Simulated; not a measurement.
# CHClGaSi at 3 levels of theory: results, times and hardware

CHClGaSi (SMILES [Cl][Ga]1[CH]=[Si]1) has 5 atoms, and is taken here as neutral and with spin multiplicity 2. A run at the CCSD(T)/def2-SVP level (87 basis functions) finished in 15 s, on 1 thread of an Intel Xeon 6975P-C (Granite Rapids).

Neighbour distances include: Ga–Cl 2.14 Å, Ga–Si 2.38 Å, Ga–C 1.98 Å, Si–C 1.74 Å. Single points, computed with an electronic-structure code. Settings: unrestricted. Each run used 1 thread of an Intel Xeon 6975P-C (Granite Rapids).
- PBE0 (def2-TZVPD, 189 functions; also forces): 12 s; energy −2712.68583 hartree, dipole 1.37 D
- MP2 (def2-TZVPP, 177 functions; 20 frozen orbitals): 17 s; energy −2710.78082 hartree, correlation energy −0.64724 hartree
- CCSD(T) (def2-SVP, 87 functions; 20 frozen orbitals): 15 s; energy −2710.16541 hartree, correlation energy −0.58428 hartree

No ratio to PBE0/def2-TZVPD is drawn for MP2/def2-TZVPP or CCSD(T)/def2-SVP, since the runs differ in settings. ⟨S²⟩ of the unrestricted determinant reaches 0.91, against 0.75 for a pure spin state.

The CCSD(T)/def2-SVP run was launched with `dft run input.yaml --threads 1 --pin off --max-ram 2610MiB --events-out events.jsonl --progress --plain --runs-dir runs`.

Each time is the wall time of a single run on a shared host, where other jobs can slow it. The program was a development build of December 2026, and later builds may differ in speed. Unless noted, its times include a search for a lower state from other starts. Results belong to these settings; their convergence is not shown here.
